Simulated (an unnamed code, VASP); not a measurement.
# Lu2GaN3: PBEsol and r²SCAN

The system is a crystal of composition Lu2GaN3. A relaxation of cell and atoms at the r²SCAN+rVV10 level (6 atoms, 8×8×6 k mesh) needed 4.9 min in the unnamed code, on 2 threads of an Arm Neoverse V2.

Starting cell: 6 atoms, space group Cm, edges of 5.632, 5.632 and 5.566 Å, angles of 122.3°, 122.3° and 32°, 12.97 Å³ per atom. Relaxation of cell and atoms, computed with the unnamed code. Settings: plane waves to 500 eV with PAW; an 8×8×6 k mesh; no spin polarisation. r²SCAN+rVV10 took 4.9 min on 2 threads of an Arm Neoverse V2. Result: relaxed volume 13.02 Å³/atom, gap 1.96 eV.

The cell is the same as at the start above. Single point with forces and stress, computed with VASP 6.6.1. Settings: plane waves to 600 eV with PAW (Ga_d, Lu, N); a 6×6×6 k mesh; no spin polarisation. PBEsol result: gap 1.50 eV, pressure 0.6 GPa, largest force 0.087 eV/Å.

The r²SCAN+rVV10 run was launched with `dft run input.yaml --threads 2 --pin off --max-ram 2211MiB --backend cpu --events-out ev --progress --plain --runs-dir out`.

Times are wall-clock times, each measured once on a shared host, where other jobs can slow it. The unnamed code was a development build of December 2026, and later builds may differ in speed. Gaps are read on the k mesh, which can miss the band edges. The results hold for the settings shown, and need not be converged.
